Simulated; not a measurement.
# How long does r²SCAN take for AlO2?

The system is a crystal of composition AlO2. A relaxation of cell and atoms at the r²SCAN level (6 atoms, 9×9×7 k mesh) finished in 1.8 min, on 2 threads of an Arm Neoverse V2. Every run below took under five minutes.

Starting cell: 6 atoms, space group Cmcm, edges of 5.604, 5.604 and 3.647 Å, angles of 90°, 90° and 149.2°, 9.77 Å³ per atom. Relaxations of cell and atoms, run with an electronic-structure code. Settings: a 9×9×7 k mesh; no spin polarisation. Each one ran with 2 threads of an Arm Neoverse V2.

| Method | Basis | Relaxed volume (Å³/atom) | Gap (eV) | Wall time | Notes |
| --- | --- | --- | --- | --- | --- |
| PBE | PAW, 420 eV | 8.86 | 0.89 | 51 s |  |
| PBEsol | PAW, 420 eV | 8.59 | 0.98 | 38 s |  |
| r²SCAN | PAW, 500 eV | 8.55 | 1.11 | 1.8 min | also fields on a grid |

No ratio to PBE is drawn for r²SCAN, since the runs differ in settings.

The r²SCAN run was launched with `dft run input.yaml --threads 2 --pin off --max-ram 5632MiB --backend cpu --events-out ev --progress --plain --runs-dir out`.

Times are wall-clock times, each measured once on a host shared with other jobs, which makes it rough. The times of the program are those of a development build of December 2026. Gaps are read on the k mesh, which can miss the band edges. The results hold for the settings shown, and need not be converged.
